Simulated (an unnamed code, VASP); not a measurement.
# What PBE and r²SCAN cost for Li3SiCBiO7

The system is a periodic cell of composition Li3SiCBiO7. A run at the r²SCAN level (26 atoms, 5×3×3 k mesh) needed 58 s in the unnamed code, on 1 thread of an Intel Xeon 6975P-C (Granite Rapids).

Cell: 26 atoms, space group P2_1/m, edges of 4.974, 7.145 and 9.071 Å, angles of 90°, 92.1° and 90°, 12.39 Å³ per atom. Single points with forces, stress, populations and field gradients, computed with the unnamed code. Settings: a 5×3×3 k mesh; no spin polarisation. Each run used 1 thread of an Intel Xeon 6975P-C (Granite Rapids).

| Method | Basis | Gap (eV) | Pressure (GPa) | Largest force (eV/Å) | Wall time |
| --- | --- | --- | --- | --- | --- |
| PBE | PAW, 420 eV | 3.66 | −0.4 | 0.363 | 29 s |
| r²SCAN | PAW, 500 eV | 4.07 | −4.2 | 0.875 | 58 s |

No cost ratio is given, since the runs differ in settings.

The cell is the same as above. Single point with forces, stress and field gradients, computed with VASP 6.6.1. Settings: plane waves to 720 eV with PAW (Bi_d, C, Li_sv, O, Si); a 5×3×3 k mesh; no spin polarisation. r²SCAN result: gap 4.08 eV, pressure −3.9 GPa, largest force 0.531 eV/Å.

The forces show that the atoms are well away from equilibrium.

The r²SCAN (unnamed code) run was launched with `dft run input.yaml --threads 1 --pin off --max-ram 2560MiB --backend cpu --events-out ev --progress --plain --runs-dir out`.

Times are wall-clock times, each measured once on a shared host, where other jobs can slow it. The times of the unnamed code are those of a development build of December 2026. Gaps are read on the k mesh, which can miss the band edges. Results belong to these settings; their convergence is not shown here.
